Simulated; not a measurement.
# What PBE and CCSD(T) cost for BSiH4SeCl

BSiH4SeCl (SMILES [SiH3][Se]BCl) has 8 atoms, and is taken here as neutral and with spin multiplicity 1. A run at the CCSD(T)/def2-TZVPP level (219 basis functions) took 84 s, on 4 threads of an Arm Neoverse V2. Every run below took under five minutes.

Neighbour distances include: Si–Se 2.29 Å, B–Se 1.92 Å, B–Cl 1.74 Å, Si–H 1.48 Å. Single points, computed with an electronic-structure code. Each run used 4 threads of an Arm Neoverse V2.

| Method | Basis | Energy (hartree) | Correlation energy (hartree) | HOMO–LUMO gap (eV) | Dipole (D) | Wall time | Notes |
| --- | --- | --- | --- | --- | --- | --- | --- |
| PBE-D4 | def2-TZVPP (219 functions) | −3177.86666 | – | 4.13 | 1.41 | 2.3 s | also forces |
| r²SCAN-D4 | def2-TZVPP (219 functions) | −3178.52374 | – | 4.65 | 1.51 | 4.2 s | also forces |
| B3LYP-D4 | def2-TZVPP (219 functions) | −3178.69847 | – | 5.68 | 1.53 | 4.0 s | also forces |
| PBE0-D4 | def2-TZVPP (219 functions) | −3178.01871 | – | 6.09 | – | 2.6 s |  |
| ωB97X-V | def2-TZVPP (219 functions) | −3178.26731 | – | 10.42 | – | 7.0 s |  |
| B2PLYP | def2-TZVPP (219 functions) | −3177.94920 | – | – | – | 4.3 s | 20 frozen orbitals |
| MP2 | def2-QZVPP (406 functions) | −3176.49947 | −1.02796 | – | – | 16 s | 20 frozen orbitals |
| CCSD(T) | def2-TZVPP (219 functions) | −3176.16734 | −0.76563 | – | – | 84 s | 20 frozen orbitals |

On like hardware and at like settings, r²SCAN-D4/def2-TZVPP took about 1.8 times as long as PBE-D4/def2-TZVPP, and B3LYP-D4/def2-TZVPP about 1.8 times. No ratio to PBE-D4/def2-TZVPP is drawn for the other higher levels, since the runs differ in settings.

The CCSD(T)/def2-TZVPP run was launched with `dft run in.yaml --threads 4 --pin off --events-out ev --progress --plain --max-ram 10444MiB`.

Each time is the wall time of a single run on a host shared with other jobs, which makes it rough. The program was a development build of December 2026, and later builds may differ in speed. Unless noted, its times include a search for a lower state from other starts. The results hold for the settings shown, and need not be converged.
